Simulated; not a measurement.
# Timings for PHSe: PBE, CCSD(T) and more

PHSe has 3 atoms, and is taken here as neutral and with spin multiplicity 5, which need not be its ground state. A run at the CCSD(T)/def2-QZVPP level (189 basis functions) needed 41 min, on 1 thread of an Arm Neoverse V1.

Neighbour distances: P–Se 2.16 Å, P–H 1.43 Å. Single points, run with an electronic-structure code.

| Method | Basis | Energy (hartree) | Correlation energy (hartree) | Wall time | Hardware | Notes |
| --- | --- | --- | --- | --- | --- | --- |
| BLYP | def2-QZVPP (189 functions) | −2743.39178 | – | 20 s | 1 thread, Arm Neoverse V1 | unrestricted |
| PBE | def2-QZVPP (189 functions) | −2742.83723 | – | 19 s | 1 thread, Arm Neoverse V1 | unrestricted |
| B97M-V | def2-QZVPP (189 functions) | −2742.81724 | – | 73 s | 1 thread, Arm Neoverse V1 | unrestricted |
| r²SCAN | def2-QZVPP (189 functions) | −2743.31373 | – | 59 s | 1 thread, Arm Neoverse V1 | unrestricted |
| HF | def2-QZVPP (189 functions) | −2741.04098 | – | 34 s | 1 thread, Arm Neoverse V1 | unrestricted |
| B3LYP | def2-QZVPP (189 functions) | −2743.40227 | – | 17 s | 1 thread, Arm Neoverse V1 | unrestricted |
| PBE0 | def2-QZVPP (189 functions) | −2742.93641 | – | 24 s | 1 thread, Arm Neoverse V1 | unrestricted |
| ωB97M-V | def2-QZVPP (189 functions) | −2743.17763 | – | 73 s | 1 thread, Arm Neoverse V1 | unrestricted |
| B2PLYP | def2-QZVPP (189 functions) | −2742.80772 | – | 33 s | 1 thread, Arm Neoverse V1 | 19 frozen orbitals; unrestricted |
| CCSD(T) | def2-TZVPP (104 functions) | −2741.27241 | −0.30238 | 13 s | 1 × NVIDIA H100 + 2 threads, AMD EPYC 7R13 (Zen 3) | 19 frozen orbitals; restricted open-shell |
| CCSD(T) | def2-QZVPP (189 functions) | −2741.35239 | −0.32326 | 41 min | 1 thread, Arm Neoverse V1 | 19 frozen orbitals; restricted open-shell |

No ratio to PBE/def2-QZVPP is drawn for the higher levels, because of different hardware or settings or searches for a lower state.

The CCSD(T)/def2-QZVPP run was launched with `dft run in.yaml --threads 1 --pin off --events-out ev --progress --plain --max-ram 2393MiB`.

Times are wall-clock times, each measured once on a shared host, where other jobs can slow it. Other jobs may have used the GPU too. The program was a development build of December 2026, and later builds may differ in speed. Unless noted, its times include a search for a lower state from other starts. Results belong to these settings; their convergence is not shown here.
